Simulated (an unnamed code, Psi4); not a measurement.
# The cost of calculations on GeH2S2

GeH2S2 (SMILES [SH][Ge][SH]) has 5 atoms, and is taken here as neutral and with spin multiplicity 1. A run at the CCSD(T)/def2-TZVPP level (160 basis functions) took 12 s in the unnamed code, on 4 threads of an Intel Xeon Platinum 8259CL (Cascade Lake).

Neighbour distances: Ge–S 2.24 Å, S–H 1.34 Å. Single points, computed with the unnamed code. Each one ran with 4 threads of an Intel Xeon Platinum 8259CL (Cascade Lake).

| Method | Basis | Energy (hartree) | Correlation energy (hartree) | HOMO–LUMO gap (eV) | Dipole (D) | Wall time | Notes |
| --- | --- | --- | --- | --- | --- | --- | --- |
| BLYP-D4 | def2-TZVPP (160 functions) | −2874.74164 | – | 3.33 | – | 0.90 s |  |
| revPBE-D4 | def2-TZVPP (160 functions) | −2874.38357 | – | 3.37 | – | 1.0 s |  |
| B97M-V | def2-TZVPP (160 functions) | −2874.07493 | – | 3.69 | – | 3.2 s |  |
| r²SCAN-D4 | def2-TZVPP (160 functions) | −2874.60624 | – | 3.63 | 0.66 | 2.0 s | also forces |
| HSE06-D4 | def2-TZVPP (160 functions) | −2874.11960 | – | 4.30 | – | 1.6 s |  |
| PBE0-D4 | def2-TZVPP (160 functions) | −2874.13371 | – | 5.06 | – | 1.4 s |  |
| r²SCAN0-D4 | def2-TZVPP (160 functions) | −2874.57507 | – | 5.25 | – | 2.4 s |  |
| B2PLYP | def2-TZVPP (160 functions) | −2874.04637 | – | – | – | 2.3 s | 19 frozen orbitals |
| MP2 | def2-QZVPP (289 functions) | −2872.61565 | −0.88141 | – | – | 7.5 s | 19 frozen orbitals |
| RPA@PBE | def2-TZVPP (160 functions) | −2872.57779 | −0.96360 | – | – | 1.8 s | 19 frozen orbitals |
| CCSD(T) | def2-TZVPP (160 functions) | −2872.31921 | −0.64937 | – | – | 12 s | 19 frozen orbitals |

On like hardware and at like settings, B2PLYP/def2-TZVPP took about 2.3 times as long as revPBE-D4/def2-TZVPP, RPA@PBE/def2-TZVPP about 1.8 times and CCSD(T)/def2-TZVPP about 12 times. No ratio to revPBE-D4/def2-TZVPP is drawn for r²SCAN-D4/def2-TZVPP or MP2/def2-QZVPP, since the runs differ in settings.

Neighbour distances: Ge–S 2.24 Å, S–H 1.34 Å. Single points, run with Psi4 1.11. Settings: density fitting. Each one ran with 2 threads of an Intel Xeon at 2.5 GHz (Skylake/Cascade Lake).

| Method | Basis | Energy (hartree) | Correlation energy (hartree) | HOMO–LUMO gap (eV) | Dipole (D) | Notes |
| --- | --- | --- | --- | --- | --- | --- |
| PBE-D4 | def2-TZVPP (160 functions) | −2874.02255 | – | 3.35 | 0.55 |  |
| r²SCAN-D4 | def2-TZVPP (160 functions) | −2874.60614 | – | 3.63 | 0.67 |  |
| B3LYP-D4 | def2-TZVPP (160 functions) | −2874.76271 | – | 4.70 | 0.40 |  |
| MP2 | def2-QZVPP (289 functions) | −2872.61527 | −0.88115 | – | – | 19 frozen orbitals; density fitting for correlation |
| CCSD(T) | def2-TZVPP (160 functions) | −2872.31988 | −0.65015 | – | – | 19 frozen orbitals; density fitting for correlation |

No ratio to PBE-D4/def2-TZVPP is drawn for the higher levels, since the runs differ in settings.

The CCSD(T)/def2-TZVPP (unnamed code) run was launched with `dft run in.yaml --threads 4 --pin off --events-out ev --progress --plain --max-ram 10444MiB`.

Each time is the wall time of a single run on a shared host, where other jobs can slow it. The unnamed code was a development build of December 2026, and later builds may differ in speed. Unless noted, its times include a search for a lower state from other starts. Results belong to these settings; their convergence is not shown here.
